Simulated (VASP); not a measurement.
The cost of calculations on HoAu2

The system is a crystal of composition HoAu2. A run at the r²SCAN level (3 atoms, 10×10×10 k mesh) took 2.1 h in VASP, with 1 MPI rank on an Intel Xeon (Emerald Rapids).

Cell: 3 atoms, space group I4/mmm, edges of 5.171 Å, angles of 138.3°, 138.3° and 60.4°, 20.15 Å³ per atom. Single points with forces and stress, computed with VASP 6.6.1. Settings: a 10×10×10 k mesh.

Method  Basis                 Gap (eV)  Pressure (GPa)  Largest force (eV/Å)  Net moment (μB)  Wall time  Hardware                                          Notes
PBE     PAW (Au, Ho), 520 eV  none      6.9             0.046                 3.68             8.9 min    1 MPI rank, Intel Xeon 6975P-C (Granite Rapids)   spin-polarised; also populations
PBEsol  PAW (Au, Ho), 600 eV  none      1.2             0.030                 –                10 min     1 MPI rank, Intel Xeon Platinum 8375C (Ice Lake)  no spin polarisation
r²SCAN  PAW (Au, Ho), 800 eV  none      3.4             0.105                 3.92             2.1 h      1 MPI rank, Intel Xeon (Emerald Rapids)           spin-polarised; also populations

No ratio to PBE is drawn for r²SCAN, since the runs differ in hardware and settings. The time of r²SCAN includes a first step with PBE, which took 18 min.

Each step of the r²SCAN run was launched with:
    mpirun -np 1 vasp_std > vasp.out

Times are wall-clock times, each measured once on a shared host, where other jobs can slow it. Some runs may not have reached the lowest state. The results hold for the settings shown, and need not be converged.
